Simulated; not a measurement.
# What revPBE and ωB97X-V cost for CH5NOSeSi

CH5NOSeSi (SMILES O=C([SeH])N[SiH3]) has 10 atoms, and is taken here as neutral and with spin multiplicity 3, which need not be its ground state. A run at the ωB97X-V/cc-pVTZ level (237 basis functions) finished in 48 s, on 4 threads of an Arm Neoverse V2.

Neighbour distances include: C–Se 2.10 Å, Si–N 1.60 Å, C–O 1.44 Å, C–N 1.58 Å. The geometry need not be a minimum. Single point, run with an electronic-structure code. Settings: cc-pVTZ (237 functions); restricted open-shell. ωB97X-V took 48 s on 4 threads of an Arm Neoverse V2. Result: energy −2861.60968 hartree.

Another geometry was used too. Neighbour distances include: C–Se 2.44 Å, Si–N 2.20 Å, C–O 1.50 Å, C–N 1.70 Å. No bond of normal length joins CH2NOSeSi, H, H and H, which come within 1.85 Å. The geometry need not be a minimum. Single point, computed with an electronic-structure code. Settings: aug-cc-pVDZ (177 functions); restricted open-shell. revPBE-D3(BJ) took 41 s on 4 threads of an Arm Neoverse V2. Result: energy −2861.50328 hartree.

The ωB97X-V/cc-pVTZ run was launched with `dft run in.yaml --threads 4 --pin off --events-out ev --progress --plain --max-ram 10444MiB`.

Each time is the wall time of a single run on a shared host, where other jobs can slow it. The program was a development build of December 2026, and later builds may differ in speed. Unless noted, its times include a search for a lower state from other starts. Results belong to these settings; their convergence is not shown here.
